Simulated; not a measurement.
# C3H8N2Si at 2 levels of theory: results, times and hardware

C3H8N2Si (SMILES C=NCN=C[SiH3]) has 14 atoms, and is taken here as neutral and with spin multiplicity 1. A geometry optimisation at the B3LYP-D4/cc-pVDZ level (128 basis functions) finished in 78 s, on 2 threads of an Intel Xeon 6975P-C (Granite Rapids). Every run below took under five minutes.

Neighbour distances at the start: Si–C 1.89 Å, C–N 1.31 to 1.47 Å, Si–H 1.48 to 1.53 Å, C–H 1.06 to 1.13 Å. Geometry optimisations, run with an electronic-structure code.
- revPBE-D4 (6-31G, 74 functions): 1.7 min on 1 thread of an Arm Neoverse V2; energy −517.85722 hartree, dipole 3.18 D
- B3LYP-D4 (cc-pVDZ, 128 functions): 78 s on 2 threads of an Intel Xeon 6975P-C (Granite Rapids); energy −518.10918 hartree, dipole 2.77 D

No ratio is drawn from the two times, since the runs differ in hardware and settings.

The B3LYP-D4/cc-pVDZ run was launched with `dft run input.yaml --threads 2 --pin off --max-ram 3072MiB --backend cpu --events-out ev --progress --plain --runs-dir out`.

Each time is the wall time of a single run on a shared host, where other jobs can slow it. The program was a development build of December 2026, and later builds may differ in speed. Unless noted, its times include a search for a lower state from other starts. Results belong to these settings; their convergence is not shown here.
